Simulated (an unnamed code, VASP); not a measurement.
# What HSE06 cost for Mg3CdIn8S16

The system is a periodic cell of composition Mg3CdIn8S16. A run at the HSE06 level (56 atoms, 1×1×1 k mesh) finished in 22 s in the unnamed code, on one NVIDIA GB300 GPU and 8 threads of an Arm Neoverse V2.

Cell: 56 atoms, edges of 10.783 Å, angles of 90°, 22.39 Å³ per atom. Single point with forces, populations and analysis of states, computed with the unnamed code. Settings: plane waves to 420 eV with PAW; a 1×1×1 k mesh; no spin polarisation. HSE06 took 22 s on one NVIDIA GB300 GPU and 8 threads of an Arm Neoverse V2. Result: gap 2.83 eV, largest force 0.193 eV/Å.

The cell is the same as above. Single point with forces and stress, run with VASP 6.6.1. Settings: plane waves to 520 eV with PAW (Cd, In_d, Mg, S); a 1×1×1 shifted k mesh; no spin polarisation; symmetry off. PBEsol result: gap 2.30 eV, pressure 0.0 GPa, largest force 0.042 eV/Å.

The HSE06 run was launched with `dft run in.yaml --threads 8 --pin off --max-ram 118750MiB --runs-dir r --events-out ev --progress --plain --backend cuda --devices 0,`.

Times are wall-clock times, each measured once on a host shared with other jobs, which makes it rough. Other jobs may have used the GPU too. The unnamed code was a development build of December 2026, and later builds may differ in speed. Gaps are read on the k mesh, which can miss the band edges. Results belong to these settings; their convergence is not shown here.
